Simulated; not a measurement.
# What PBE and CCSD(T) cost for CdHSF

CdHSF has 4 atoms, and is taken here with a charge of +1 and with spin multiplicity 2. A run at the CCSD(T)/def2-TZVPP level (143 basis functions) took 33 s, on 4 threads of an Arm Neoverse V2.

Neighbour distances: Cd–S 2.31 Å, Cd–F 1.94 Å, S–H 1.34 Å. Single points, run with an electronic-structure code. Settings: unrestricted; core potential. Each run used 4 threads of an Arm Neoverse V2.

| Method | Basis | Energy (hartree) | Correlation energy (hartree) | Wall time | Notes |
| --- | --- | --- | --- | --- | --- |
| PBE-D4 | def2-TZVPP (143 functions) | −665.89032 | – | 8.0 s |  |
| r²SCAN-D4 | def2-TZVPP (143 functions) | −666.13693 | – | 14 s |  |
| B3LYP-D4 | def2-TZVPP (143 functions) | −666.21994 | – | 6.0 s |  |
| PBE0-D4 | def2-TZVPP (143 functions) | −665.90291 | – | 2.0 s |  |
| ωB97M-V | def2-TZVPP (143 functions) | −666.03057 | – | 6.5 s |  |
| B2PLYP | def2-TZVPP (143 functions) | −665.88222 | – | 3.1 s | 6 frozen orbitals |
| MP2 | def2-QZVPP (245 functions) | −665.43666 | −1.21607 | 7.0 s | 6 frozen orbitals |
| CCSD(T) | def2-TZVPP (143 functions) | −665.31824 | −1.11939 | 33 s | 6 frozen orbitals |

No ratio to PBE-D4/def2-TZVPP is drawn for the higher levels, because of different settings or searches for a lower state.

The CCSD(T)/def2-TZVPP run was launched with `dft run in.yaml --threads 4 --pin off --events-out ev --progress --plain --max-ram 10444MiB`.

Each time is the wall time of a single run on a shared host, where other jobs can slow it. The program was a development build of December 2026, and later builds may differ in speed. Unless noted, its times include a search for a lower state from other starts. The results hold for the settings shown, and need not be converged.
